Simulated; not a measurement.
# Timings for Ba8Hf8O24F: r²SCAN and HSE06

The system is a supercell of composition Ba8Hf8O24F with a charge of −1 per cell. A run at the HSE06 level (41 atoms, 1×1×1 shifted k mesh) took 11 s, on one NVIDIA GB200 GPU and 8 threads of an Arm Neoverse V2. Every run below took under a minute.

Cell: 41 atoms, edges of 8.315 Å, angles of 90°, 14.02 Å³ per atom. Single points with forces, populations and analysis of states, computed with an electronic-structure code. Settings: a 1×1×1 shifted k mesh; no spin polarisation; symmetry off. Hardware for each run: one NVIDIA GB200 GPU and 8 threads of an Arm Neoverse V2.
- r²SCAN (plane waves to 500 eV with PAW): 3.0 s; gap 4.36 eV, largest force 0.166 eV/Å
- HSE06 (plane waves to 420 eV with PAW): 11 s; gap 5.46 eV, largest force 0.165 eV/Å

No cost ratio is given, since the runs differ in settings.

The HSE06 run was launched with `dft run in.yaml --threads 8 --pin off --max-ram 118750MiB --runs-dir r --events-out ev --progress --plain --backend cuda --devices 0, --max-vram 170GiB`.

Each time is the wall time of a single run on a shared host, where other jobs can slow it. Other jobs may have used the GPU too. The times of the program are those of a development build of December 2026. Gaps lie between the cell's highest filled and lowest empty level on the k mesh. The 1×1×1 mesh is coarse, and a denser one would cost more. Results belong to these settings; their convergence is not shown here.
